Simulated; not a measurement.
# How long does HSE06 take for Ti24H2O48?

The system is a slab of composition Ti24H2O48. A run at the HSE06-D3(BJ) level (74 atoms, 3×2×1 k mesh) took 56 s, on one NVIDIA H100 GPU and 4 threads of an AMD EPYC 7R13 (Zen 3). Every run below took under a minute.

Cell: 74 atoms, edges of 6.497, 8.877 and 27.775 Å, angles of 90°. Single points, run with an electronic-structure code. Settings: a 3×2×1 k mesh; no spin polarisation. Each one ran with one NVIDIA H100 GPU and 4 threads of an AMD EPYC 7R13 (Zen 3).

| Method | Basis | Gap (eV) | Largest force (eV/Å) | Wall time | Notes |
| --- | --- | --- | --- | --- | --- |
| PBE | PAW, 420 eV | 1.71 | 3.634 | 8.0 s | also forces |
| r²SCAN | PAW, 500 eV | 1.99 | 3.825 | 7.6 s | also forces |
| HSE06-D3(BJ) | PAW, 420 eV | 3.05 | – | 56 s |  |

No ratio to PBE is drawn for r²SCAN or HSE06-D3(BJ), since the runs differ in settings. The gap is 1.34 eV wider with HSE06-D3(BJ) than with PBE. The forces show that the atoms are well away from equilibrium.

Each time is the wall time of a single run on a host shared with other jobs, which makes it rough. Other jobs may have used the GPU too. The program was a development build of December 2026, and later builds may differ in speed. Gaps lie between the cell's highest filled and lowest empty level on the k mesh. The results hold for the settings shown, and need not be converged.
